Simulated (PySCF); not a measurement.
# The cost of calculations on C2H4O3S

C2H4O3S (SMILES C=CS(=O)(=O)O) has 10 atoms, and is taken here as neutral and with spin multiplicity 1. An NMR calculation at the B3LYP/pcSseg-2 level (279 basis functions) finished in 31 s in PySCF, on 1 thread of an Intel Xeon Platinum 8375C (Ice Lake). Every run below took under a minute.

Neighbour distances include: S–O 1.44 to 1.62 Å, C–S 1.76 Å, C–C 1.33 Å, O–H 0.97 Å. NMR calculations, computed with PySCF 2.14.0 (with in-house routines). Settings: pcSseg-2 (279 functions); density fitting. Each one ran with 1 thread of an Intel Xeon Platinum 8375C (Ice Lake).

| Method | Mean C shielding (ppm) | Mean H shielding (ppm) | HOMO–LUMO gap (eV) | Wall time |
| --- | --- | --- | --- | --- |
| KT2 | 49.5 | 25.33 | 5.12 | 49 s |
| KT3 | 50.3 | 25.52 | 5.15 | 49 s |
| B3LYP | 35.8 | 25.39 | 6.91 | 31 s |
| PBE0 | 40.4 | 25.18 | 7.39 | 33 s |
| mPW1PW91 | 39.8 | 25.24 | 7.40 | 38 s |

With matching settings and hardware, PBE0 took about 0.67 times as long as KT2. A ratio under one can come from fewer iterations or a quieter host.

Times are wall-clock times, each measured once on a host shared with other jobs, which makes it rough. Results belong to these settings; their convergence is not shown here.
